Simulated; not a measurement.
# LiAu4Se4O12Cl4: results and run times by method

The system is a periodic cell of composition LiAu4Se4O12Cl4. A run at the r²SCAN level (25 atoms, 7×4×3 k mesh) finished in 22 min, on 2 threads of an Intel Xeon at 2.5 GHz (Skylake/Cascade Lake).

Cell: 25 atoms, space group P1, edges of 4.633, 10.184 and 11.092 Å, angles of 82.8°, 86.1° and 85.1°, 20.66 Å³ per atom. Single points with forces, stress, populations and field gradients, run with an electronic-structure code. Settings: a 7×4×3 k mesh; no spin polarisation. Hardware for each run: 2 threads of an Intel Xeon at 2.5 GHz (Skylake/Cascade Lake).

| Method | Basis | Gap (eV) | Pressure (GPa) | Largest force (eV/Å) | Wall time |
| --- | --- | --- | --- | --- | --- |
| PBE | PAW, 420 eV | none | −0.8 | 0.321 | 9.5 min |
| r²SCAN | PAW, 500 eV | none | −4.0 | 1.162 | 22 min |

No ratio is drawn from the two times, since the runs differ in settings.

The r²SCAN run was launched with `dft run input.yaml --threads 2 --pin off --max-ram 5120MiB --backend cpu --events-out ev --progress --plain --runs-dir out`.

Times are wall-clock times, each measured once on a shared host, where other jobs can slow it. The program was a development build of December 2026, and later builds may differ in speed. The results hold for the settings shown, and need not be converged.
